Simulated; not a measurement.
# The cost of calculations on CH5ClSi2

CH5ClSi2 (SMILES C[SiH][SiH+]Cl) has 9 atoms, and is taken here with a charge of +1 and with spin multiplicity 2. A run at the CCSD(T)/def2-SVP level (93 basis functions) needed 8.1 s, on 2 threads of an Intel Xeon 6975P-C (Granite Rapids).

Neighbour distances include: Si–Cl 2.01 Å, Si–Si 2.24 Å, Si–C 1.84 Å, Si–H 1.48 Å. Single points, run with an electronic-structure code. Settings: unrestricted. Each one ran with 2 threads of an Intel Xeon 6975P-C (Granite Rapids).

| Method | Basis | Energy (hartree) | Correlation energy (hartree) | Wall time | Notes |
| --- | --- | --- | --- | --- | --- |
| PBE0 | def2-TZVPD (214 functions) | −1079.62822 | – | 11 s | also forces |
| MP2 | def2-TZVPP (227 functions) | −1078.50916 | −0.56029 | 6.3 s | 16 frozen orbitals |
| CCSD(T) | def2-SVP (93 functions) | −1078.04230 | −0.50761 | 8.1 s | 16 frozen orbitals |

No ratio to PBE0/def2-TZVPD is drawn for MP2/def2-TZVPP or CCSD(T)/def2-SVP, since the runs differ in settings.

Another geometry was used too. Neighbour distances include: Si–Cl 1.97 Å, Si–Si 2.26 Å, Si–C 1.89 Å, Si–H 1.46 Å. Single point, computed with an electronic-structure code. Settings: def2-SVP (93 functions); unrestricted; no search from other starts. r²SCAN-D4 took 1.2 s on 2 threads of an Intel Xeon 6975P-C (Granite Rapids). Result: energy −1079.55405 hartree.

The CCSD(T)/def2-SVP run was launched with `dft run input.yaml --threads 2 --pin off --max-ram 4350MiB --events-out events.jsonl --progress --plain --runs-dir runs`.

Each time is the wall time of a single run on a shared host, where other jobs can slow it. The program was a development build of December 2026, and later builds may differ in speed. Unless noted, its times include a search for a lower state from other starts. The results hold for the settings shown, and need not be converged.
